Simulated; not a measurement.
# The cost of calculations on CH3FSe

CH3FSe (SMILES C[Se]F) has 6 atoms, and is taken here as neutral and with spin multiplicity 1. A run at the CCSD(T)/def2-TZVPP level (152 basis functions) needed 94 s, on 1 thread of an Intel Xeon at 2.5 GHz (Skylake/Cascade Lake). Every run below took under five minutes.

Neighbour distances: Se–F 1.79 Å, C–Se 1.94 Å, C–H 1.10 Å. Single points, computed with an electronic-structure code. Each one ran with 1 thread of an Intel Xeon at 2.5 GHz (Skylake/Cascade Lake).

| Method | Basis | Energy (hartree) | Correlation energy (hartree) | HOMO–LUMO gap (eV) | Dipole (D) | Wall time | Notes |
| --- | --- | --- | --- | --- | --- | --- | --- |
| PBE0 | def2-TZVPD (161 functions) | −2540.91853 | – | 4.79 | 2.55 | 9.3 s | also forces |
| CCSD(T) | def2-TZVPP (152 functions) | −2539.67433 | −0.74495 | – | – | 94 s | 11 frozen orbitals |

No ratio is drawn from the two times, since the runs differ in settings.

Another geometry was used too. Neighbour distances: Se–F 1.83 Å, C–Se 1.94 Å, C–H 1.09 Å. Single point, run with an electronic-structure code. Settings: def2-SVP (75 functions); no search from other starts. r²SCAN-D4 took 2.6 s on 1 thread of an Intel Xeon at 2.5 GHz (Skylake/Cascade Lake). Result: energy −2540.79870 hartree.

The CCSD(T)/def2-TZVPP run was launched with `dft run input.yaml --threads 1 --pin off --max-ram 2610MiB --events-out events.jsonl --progress --plain --runs-dir runs`.

Each time is the wall time of a single run on a host shared with other jobs, which makes it rough. The times of the program are those of a development build of December 2026. Unless noted, its times include a search for a lower state from other starts. Results belong to these settings; their convergence is not shown here.
